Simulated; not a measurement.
# C2H3FSiZn: results and run times by method

C2H3FSiZn (SMILES C#C[SiH](F)[ZnH]) has 8 atoms, and is taken here as neutral and with spin multiplicity 1. A run at the r²SCAN-D4/def2-SVP level (106 basis functions) finished in 6.0 s, on 2 threads of an AMD EPYC (Zen 3). Every run below took under a minute.

Neighbour distances include: Zn–Si 2.38 Å, Si–F 1.64 Å, Si–C 1.86 Å, C–C 1.20 Å. Single points, computed with an electronic-structure code. Each one ran with 2 threads of an AMD EPYC (Zen 3).
- r²SCAN-D4 (def2-SVP, 106 functions; no search from other starts): 6.0 s; energy −2246.10107 hartree
- HF (STO-3G, 45 functions): 18 s; energy −2217.31539 hartree

No ratio is drawn from the two times, since the runs differ in settings.

The r²SCAN-D4/def2-SVP run was launched with `dft run input.yaml --threads 2 --pin off --max-ram 4350MiB --events-out events.jsonl --progress --plain --runs-dir runs`.

Each time is the wall time of a single run on a host shared with other jobs, which makes it rough. The program was a development build of December 2026, and later builds may differ in speed. Unless noted, its times include a search for a lower state from other starts. Results belong to these settings; their convergence is not shown here.
